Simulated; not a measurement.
# What r²SCAN and CCSD(T) cost for C6H7NO

C6H7NO (SMILES C=Cc1nc(C)co1) has 15 atoms, and is taken here as neutral and with spin multiplicity 1. A run at the CCSD(T)/def2-SVP level (147 basis functions) finished in 1.9 min, on 2 threads of an Intel Xeon at 2.5 GHz (Skylake/Cascade Lake).

Neighbour distances: C–O 1.36 Å, C–N 1.30 to 1.38 Å, C–C 1.34 to 1.49 Å, C–H 1.09 to 1.10 Å. Single points, computed with an electronic-structure code. Hardware for each run: 2 threads of an Intel Xeon at 2.5 GHz (Skylake/Cascade Lake).

| Method | Basis | Energy (hartree) | Correlation energy (hartree) | Wall time | Notes |
| --- | --- | --- | --- | --- | --- |
| MP2 | def2-TZVPP (346 functions) | −362.08862 | −1.38948 | 45 s | 8 frozen orbitals |
| CCSD(T) | def2-SVP (147 functions) | −361.52328 | −1.23155 | 1.9 min | 8 frozen orbitals |

No ratio is drawn from the two times, since the runs differ in settings.

Another geometry was used too. Neighbour distances: C–O 1.35 Å, C–N 1.30 to 1.36 Å, C–C 1.33 to 1.48 Å, C–H 1.07 to 1.09 Å. Single point, run with an electronic-structure code. Settings: def2-SVP (147 functions); no search from other starts. r²SCAN-D4 took 5.7 s on 2 threads of an Intel Xeon at 2.5 GHz (Skylake/Cascade Lake). Result: energy −362.32709 hartree, HOMO–LUMO gap 3.75 eV.

The CCSD(T)/def2-SVP run was launched with `dft run input.yaml --threads 2 --pin off --max-ram 5220MiB --events-out events.jsonl --progress --plain --runs-dir runs`.

Times are wall-clock times, each measured once on a shared host, where other jobs can slow it. The times of the program are those of a development build of December 2026. Unless noted, its times include a search for a lower state from other starts. The results hold for the settings shown, and need not be converged.
